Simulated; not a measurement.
# In2Ga3 at 4 levels of theory: results, times and hardware

In2Ga3 has 5 atoms, and is taken here with a charge of −1 and with spin multiplicity 1. A run at the PBE0-D4/def2-TZVPD level (274 basis functions) took 18 s, on 4 threads of an Arm Neoverse V1.

Neighbour distances: In–Ga 2.68 to 3.27 Å, Ga–Ga 2.54 Å. Single points, computed with an electronic-structure code. Settings: no search from other starts. Each run used 4 threads of an Arm Neoverse V1.

| Method | Basis | Energy (hartree) | HOMO–LUMO gap (eV) | Wall time | Notes |
| --- | --- | --- | --- | --- | --- |
| PBE-D4 | def2-TZVPD (274 functions) | −6154.15410 | 0.80 | 6.5 s | core potential; started from an earlier run |
| r²SCAN-D4 | def2-TZVPD (274 functions) | −6155.09867 | 0.97 | 15 s | core potential; started from an earlier run |
| PBE0-D4 | def2-TZVPD (274 functions) | −6154.23675 | 1.88 | 18 s | core potential |
| B2GP-PLYP | STO-3G (108 functions) | −17073.71017 | – | 35 s | 63 frozen orbitals; also forces |

No ratio to PBE-D4/def2-TZVPD is drawn for r²SCAN-D4/def2-TZVPD, PBE0-D4/def2-TZVPD or B2GP-PLYP/STO-3G, because of different settings or a start from an earlier run.

The PBE0-D4/def2-TZVPD run was launched with `dft run in.yaml --threads 4 --pin off --events-out ev --progress --plain --max-ram 4787MiB`.

Each time is the wall time of a single run on a host shared with other jobs, which makes it rough. The program was a development build of December 2026, and later builds may differ in speed. Results belong to these settings; their convergence is not shown here.
